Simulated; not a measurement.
# How long does r²SCAN take for C2H12InNSi?

C2H12InNSi (SMILES [CH3][InH2-][NH+](C)[SiH3]) has 17 atoms, and is taken here as neutral and with spin multiplicity 1. A run at the r²SCAN-D4/def2-SVP level (146 basis functions) needed 4.5 s, on 2 threads of an Arm Neoverse V2. Every run below took under ten seconds.

Neighbour distances include: In–N 2.42 Å, In–C 2.20 Å, Si–N 1.76 Å, C–N 1.46 Å. Single points, run with an electronic-structure code. Each run used 2 threads of an Arm Neoverse V2.
- r²SCAN-D4 (def2-SVP, 146 functions; no search from other starts; core potential): 4.5 s; energy −617.55040 hartree, HOMO–LUMO gap 5.27 eV
- HF (STO-3G, 63 functions): 0.68 s; energy −6104.05189 hartree

No ratio is drawn from the two times, since the runs differ in settings.

The r²SCAN-D4/def2-SVP run was launched with `dft run input.yaml --threads 2 --pin off --max-ram 6090MiB --events-out events.jsonl --progress --plain --runs-dir runs`.

Times are wall-clock times, each measured once on a host shared with other jobs, which makes it rough. The times of the program are those of a development build of December 2026. Unless noted, its times include a search for a lower state from other starts. The results hold for the settings shown, and need not be converged.
